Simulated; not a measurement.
The cost of calculations on Ge6Bi

Ge6Bi has 7 atoms, and is taken here with a charge of +1 and with spin multiplicity 1. A run at the RPA@PBE/def2-SVP level (218 basis functions) finished in 18 s, on 4 threads of an Arm Neoverse V1, building on an earlier run.

Neighbour distances: Ge–Bi 2.92 to 3.00 Å, Ge–Ge 2.60 to 2.78 Å. Single points, computed with an electronic-structure code. Settings: no search from other starts; core potential; started from an earlier run. Each one ran with 4 threads of an Arm Neoverse V1.

Method     Basis                      Energy (hartree)  Correlation energy (hartree)  HOMO–LUMO gap (eV)  Wall time  Notes
PBE-D4     def2-SVP (218 functions)   −12673.24930      –                             1.80                6.0 s
r²SCAN-D4  def2-TZVP (338 functions)  −12676.67158      –                             1.99                29 s
PBE0-D4    def2-SVP (218 functions)   −12673.50437      –                             3.18                16 s
MP2        def2-SVP (218 functions)   −12665.52151      −1.48011                      –                   20 s       58 frozen orbitals
RPA@PBE    def2-SVP (218 functions)   −12665.92509      −1.99724                      –                   18 s       58 frozen orbitals

No ratio to PBE-D4/def2-SVP is drawn for the higher levels, because of different settings or a start from an earlier run.

The RPA@PBE/def2-SVP run was launched with:
    dft run in.yaml --threads 4 --pin off --events-out ev --progress --plain --max-ram 4787MiB

Each time is the wall time of a single run on a shared host, where other jobs can slow it. The program was a development build of December 2026, and later builds may differ in speed. The results hold for the settings shown, and need not be converged.
